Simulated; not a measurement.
CHGaP: results and run times by method

CHGaP has 4 atoms, and is taken here with a charge of +1 and with spin multiplicity 3, which need not be its ground state. A run at the CCSDT(Q)/cc-pVDZ level (64 basis functions) finished in 3.7 min, on 1 thread of an Arm Neoverse V1. Every run below took under five minutes.

Neighbour distances: Ga–P 2.28 Å, Ga–C 1.91 Å, P–H 1.43 Å. Single points, run with an electronic-structure code. Settings: cc-pVDZ (64 functions); unrestricted. Each one ran with 1 thread of an Arm Neoverse V1.

Method    Energy (hartree)  Correlation energy (hartree)  Wall time  Notes
BLYP      −2304.43495       –                             20 s
PBE       −2303.87195       –                             21 s
r²SCAN    −2304.31692       –                             43 s
HF        −2302.00625       –                             11 s
B3LYP     −2304.43714       –                             26 s
HSE06     −2303.93501       –                             32 s
ωB97M-V   −2304.22922       –                             87 s
B2PLYP    −2303.78411       –                             37 s       20 frozen orbitals
MP2       −2302.15475       −0.20156                      3.1 s      20 frozen orbitals; no search from other starts
RPA@PBE   −2302.35568       −0.40858                      28 s       20 frozen orbitals
CCSD(T)   −2302.24299       −0.23675                      50 s       20 frozen orbitals
CCSDT(Q)  −2302.24596       −0.23970                      3.7 min    20 frozen orbitals

No ratio to PBE is drawn for the higher levels, because of different settings or searches for a lower state. ⟨S²⟩ of the unrestricted determinant reaches 3.01, against 2.00 for a pure spin state. CCSDT(Q) lies 2.97 millihartree below CCSD(T).

The CCSDT(Q) run was launched with:
    dft run in.yaml --threads 1 --pin off --events-out ev --progress --plain --max-ram 2393MiB

Each time is the wall time of a single run on a shared host, where other jobs can slow it. The times of the program are those of a development build of December 2026. Unless noted, its times include a search for a lower state from other starts. Results belong to these settings; their convergence is not shown here.
